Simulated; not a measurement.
# CHBrN at 10 levels of theory: results, times and hardware

CHBrN (SMILES C#N.[Br-]) has 4 atoms, and is taken here with a charge of −1 and with spin multiplicity 1. A run at the CCSD(T)/def2-TZVPPD level (148 basis functions) finished in 10 s, on 2 threads of an Arm Neoverse V2.

Neighbour distances: C–N 1.15 Å, C–H 1.11 Å. No bond of normal length joins Br and CHN, which come within 2.24 Å. Single points, run with an electronic-structure code. Each one ran with 2 threads of an Arm Neoverse V2.

| Method | Basis | Energy (hartree) | Correlation energy (hartree) | HOMO–LUMO gap (eV) | Wall time | Notes |
| --- | --- | --- | --- | --- | --- | --- |
| PBE-D4 | def2-TZVPPD (148 functions) | −2667.23092 | – | – | 1.0 s |  |
| revPBE-D4 | def2-TZVPPD (148 functions) | −2667.49042 | – | – | 1.1 s |  |
| B97M-V | def2-TZVPPD (148 functions) | −2667.25536 | – | – | 5.5 s |  |
| r²SCAN-D4 | def2-TZVPPD (148 functions) | −2667.65898 | – | – | 2.3 s |  |
| B3LYP-D4 | def2-TZVPPD (148 functions) | −2667.76904 | – | – | 1.6 s |  |
| HSE06-D4 | def2-TZVPPD (148 functions) | −2667.31780 | – | – | 1.7 s |  |
| PBE0-D4 | def2-TZVPPD (148 functions) | −2667.31846 | – | 6.22 | 1.6 s |  |
| B2PLYP | def2-TZVPPD (148 functions) | −2667.27998 | – | – | 2.9 s | 11 frozen orbitals |
| MP2 | def2-QZVPPD (257 functions) | −2666.45226 | −0.97494 | – | 7.0 s | 11 frozen orbitals |
| CCSD(T) | def2-TZVPPD (148 functions) | −2666.09606 | −0.67095 | – | 10 s | 11 frozen orbitals |

With matching settings and hardware, PBE0-D4/def2-TZVPPD took about 1.6 times as long as PBE-D4/def2-TZVPPD, B2PLYP/def2-TZVPPD about 2.9 times and CCSD(T)/def2-TZVPPD about 10 times. No ratio to PBE-D4/def2-TZVPPD is drawn for MP2/def2-QZVPPD, since the runs differ in settings.

The CCSD(T)/def2-TZVPPD run was launched with `dft run in.yaml --threads 2 --pin off --events-out ev --progress --plain --max-ram 5222MiB`.

Times are wall-clock times, each measured once on a shared host, where other jobs can slow it. The program was a development build of December 2026, and later builds may differ in speed. Unless noted, its times include a search for a lower state from other starts. The results hold for the settings shown, and need not be converged.
